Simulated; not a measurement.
# C2HLiP at 2 levels of theory: results, times and hardware

C2HLiP (SMILES [Li][C+]=C=P) has 5 atoms, and is taken here with a charge of +1 and with spin multiplicity 1. A run at the r²SCAN-D4/def2-SVP level (60 basis functions) needed 2.4 s, on 1 thread of an AMD EPYC 7R43 (Zen 3). Every run below took under ten seconds.

Neighbour distances: C–P 1.70 Å, C–C 1.24 Å, Li–C 1.97 Å, P–H 1.42 Å. Single points, run with an electronic-structure code. Hardware for each run: 1 thread of an AMD EPYC 7R43 (Zen 3).

| Method | Basis | Energy (hartree) | HOMO–LUMO gap (eV) | Wall time | Notes |
| --- | --- | --- | --- | --- | --- |
| r²SCAN-D4 | def2-SVP (60 functions) | −425.08074 | 1.52 | 2.4 s | no search from other starts |
| HF | STO-3G (25 functions) | −419.36139 | – | 0.26 s |  |

No ratio is drawn from the two times, since the runs differ in settings.

The r²SCAN-D4/def2-SVP run was launched with `dft run input.yaml --threads 1 --pin off --max-ram 2610MiB --events-out events.jsonl --progress --plain --runs-dir runs`.

Times are wall-clock times, each measured once on a shared host, where other jobs can slow it. The program was a development build of December 2026, and later builds may differ in speed. Unless noted, its times include a search for a lower state from other starts. The results hold for the settings shown, and need not be converged.
